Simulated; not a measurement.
# The cost of calculations on Ru3O5

Ru3O5 has 8 atoms, and is taken here as neutral and with spin multiplicity 5, which need not be its ground state. A run at the MP2/def2-TZVP level (275 basis functions) took 39 s, on 4 threads of an Arm Neoverse V2, building on an earlier run.

Neighbour distances: Ru–Ru 2.48 to 2.93 Å, Ru–O 1.64 to 1.89 Å. Single points, computed with an electronic-structure code. Settings: def2-TZVP (275 functions); unrestricted; no search from other starts; core potential; started from an earlier run. Each run used 4 threads of an Arm Neoverse V2.

| Method | Energy (hartree) | Correlation energy (hartree) | Wall time | Notes |
| --- | --- | --- | --- | --- |
| PBE-D4 | −660.86133 | – | 8.0 s |  |
| r²SCAN-D4 | −661.05513 | – | 18 s |  |
| HSE06-D4 | −660.57454 | – | 19 s |  |
| PBE0-D4 | −660.58989 | – | 22 s |  |
| MP2 | −659.32572 | −2.72317 | 39 s | 5 frozen orbitals |

No ratio to PBE-D4 is drawn for the higher levels, because of a start from an earlier run. ⟨S²⟩ of the unrestricted determinant reaches 7.64, against 6.00 for a pure spin state.

The MP2 run was launched with `dft run in.yaml --threads 4 --pin off --events-out ev --progress --plain --max-ram 4787MiB`.

Each time is the wall time of a single run on a shared host, where other jobs can slow it. The times of the program are those of a development build of December 2026. The results hold for the settings shown, and need not be converged.
